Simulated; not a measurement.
# W23CuS47: results and run times by method

The system is a supercell of composition W23CuS47 with a charge of −1 per cell. A run at the HSE06 level (71 atoms, 1×1×1 shifted k mesh) took 76 s, on one NVIDIA H100 GPU and 4 threads of an AMD EPYC 7R13 (Zen 3), building on an earlier run.

Cell: 71 atoms, edges of 10.833, 10.833 and 12.165 Å, angles of 90°, 90° and 120°, 17.41 Å³ per atom. Single points with forces, computed with an electronic-structure code. Settings: spin-polarised; total moment held. Each run used one NVIDIA H100 GPU and 4 threads of an AMD EPYC 7R13 (Zen 3).
- PBE (plane waves to 420 eV with PAW (an earlier set); 2×2×2 shifted mesh; started from an earlier run; also populations, field gradients and analysis of states): 24 s; gap 0.03 eV, largest force 0.124 eV/Å, net moment 2.00 μB
- r²SCAN (plane waves to 500 eV with PAW (an earlier set); 2×2×2 shifted mesh): 17 s; gap 0.21 eV, largest force 0.433 eV/Å, net moment 2.00 μB
- HSE06 (plane waves to 420 eV with PAW (an earlier set); 1×1×1 shifted mesh; started from an earlier run; also populations, field gradients and analysis of states): 76 s; largest force 0.658 eV/Å

No ratio to PBE is drawn for r²SCAN or HSE06, since the runs differ in settings. At one k point in this cell, the results of HSE06 may be off.

Each time is the wall time of a single run on a host shared with other jobs, which makes it rough. Other jobs may have used the GPU too. The program was a development build of December 2026, and later builds may differ in speed. With spin, its times can include a search for a lower state. Gaps lie between the cell's highest filled and lowest empty level on the k mesh. The results hold for the settings shown, and need not be converged.
